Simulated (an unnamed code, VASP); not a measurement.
Hf3TiO8 at 5 levels of theory: results, times and hardware

The system is a crystal of composition Hf3TiO8. A run at the HSE06 level (12 atoms, 4×4×2 k mesh) took 65 s in the unnamed code, on one NVIDIA H100 GPU and 2 threads of an AMD EPYC 7R13 (Zen 3).

Cell: 12 atoms, space group Cmmm, edges of 4.776, 4.776 and 6.317 Å, angles of 90°, 90° and 89.9°, 12.01 Å³ per atom. Single points with forces, stress and bands on a path, computed with the unnamed code. Settings: no spin polarisation. Each one ran with one NVIDIA H100 GPU and 2 threads of an AMD EPYC 7R13 (Zen 3).

Method  Basis        k mesh  Gap (eV)  Pressure (GPa)  Largest force (eV/Å)  Wall time  Notes
PBE     PAW, 420 eV  6×6×4   2.61      5.1             0.069                 14 s
r²SCAN  PAW, 500 eV  6×6×4   3.00      0.0             0.003                 18 s       also fields on a grid
HSE06   PAW, 420 eV  4×4×2   4.26      −0.3            0.199                 65 s
PBE0    PAW, 420 eV  4×4×2   5.03      −0.3            0.206                 62 s       also fields on a grid

No ratio to PBE is drawn for r²SCAN, HSE06 or PBE0, since the runs differ in settings.

Starting cell: 12 atoms, space group Cmmm, edges of 4.819, 4.819 and 6.350 Å, angles of 90°, 90° and 90.1°, 12.29 Å³ per atom. Relaxations of cell and atoms, run with VASP 6.6.1. Settings: a 6×6×4 k mesh; no spin polarisation. Each one ran with 1 MPI rank on an Intel Xeon.

Method  Basis                          Relaxed volume (Å³/atom)  Gap (eV)
PBEsol  PAW (Hf_pv, O, Ti_sv), 600 eV  11.82                     2.56
r²SCAN  PAW (Hf_pv, O, Ti_sv), 660 eV  11.89                     2.98

r²SCAN includes a first relaxation with PBE.

Each step of the r²SCAN (VASP) run was launched with:
    mpirun -np 1 vasp_std > vasp.out

Times are wall-clock times, each measured once on a shared host, where other jobs can slow it. Other jobs may have used the GPU too. The times of the unnamed code are those of a development build of December 2026. Gaps are read on the k mesh, which can miss the band edges. The results hold for the settings shown, and need not be converged.
